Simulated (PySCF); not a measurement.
# How long does B3LYP take for C5H15GeN?

C5H15GeN (SMILES C[CH](C)[GeH2][N](C)C) has 22 atoms, and is taken here as neutral and with spin multiplicity 1. An NMR calculation at the B3LYP/pcSseg-1 level (218 basis functions) finished in 76 s in PySCF, on 1 thread of an Arm Neoverse N1. Every run below took under five minutes.

Neighbour distances include: Ge–N 1.84 Å, Ge–C 1.97 Å, C–N 1.44 Å, C–C 1.52 to 1.53 Å. NMR calculations, computed with PySCF 2.14.0 (with in-house routines). Settings: pcSseg-1 (218 functions); density fitting. Each run used 1 thread of an Arm Neoverse N1.
- B3LYP: 76 s; mean C shielding 150.3 ppm, mean H shielding 29.29 ppm, HOMO–LUMO gap 6.68 eV
- PBE0 (continuum solvent, dichloromethane): 81 s; mean C shielding 157.1 ppm, mean H shielding 29.17 ppm, HOMO–LUMO gap 7.19 eV

No cost ratio is given, since the runs differ in settings.

Times are wall-clock times, each measured once on a shared host, where other jobs can slow it. Results belong to these settings; their convergence is not shown here.
